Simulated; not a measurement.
# C3H7GeN3O: results and run times by method

C3H7GeN3O (SMILES COc1cn[n]([GeH3])n1) has 15 atoms, and is taken here as neutral and with spin multiplicity 1. A run at the CCSD(T)/def2-SVP level (165 basis functions) finished in 91 s, on 4 threads of an Arm Neoverse V1.

Neighbour distances include: Ge–N 1.88 Å, C–O 1.34 to 1.42 Å, N–N 1.33 to 1.35 Å, C–N 1.33 Å. Single points, run with an electronic-structure code. Each one ran with 4 threads of an Arm Neoverse V1.

| Method | Basis | Energy (hartree) | Correlation energy (hartree) | Wall time | Notes |
| --- | --- | --- | --- | --- | --- |
| MP2 | def2-TZVPP (363 functions) | −2432.92143 | −1.58593 | 20 s | 16 frozen orbitals |
| CCSD(T) | def2-SVP (165 functions) | −2432.05226 | −1.39202 | 91 s | 16 frozen orbitals |

No cost ratio is given, since the runs differ in settings.

Another geometry was used too. Neighbour distances include: Ge–N 1.83 Å, C–O 1.34 to 1.41 Å, N–N 1.32 to 1.33 Å, C–N 1.32 to 1.33 Å. Single point, computed with an electronic-structure code. Settings: def2-SVP (165 functions); no search from other starts. r²SCAN-D4 took 2.8 s on 4 threads of an Arm Neoverse V1. Result: energy −2434.24169 hartree.

The CCSD(T)/def2-SVP run was launched with `dft run input.yaml --threads 4 --pin off --max-ram 7830MiB --events-out events.jsonl --progress --plain --runs-dir runs`.

Each time is the wall time of a single run on a shared host, where other jobs can slow it. The times of the program are those of a development build of December 2026. Unless noted, its times include a search for a lower state from other starts. Results belong to these settings; their convergence is not shown here.
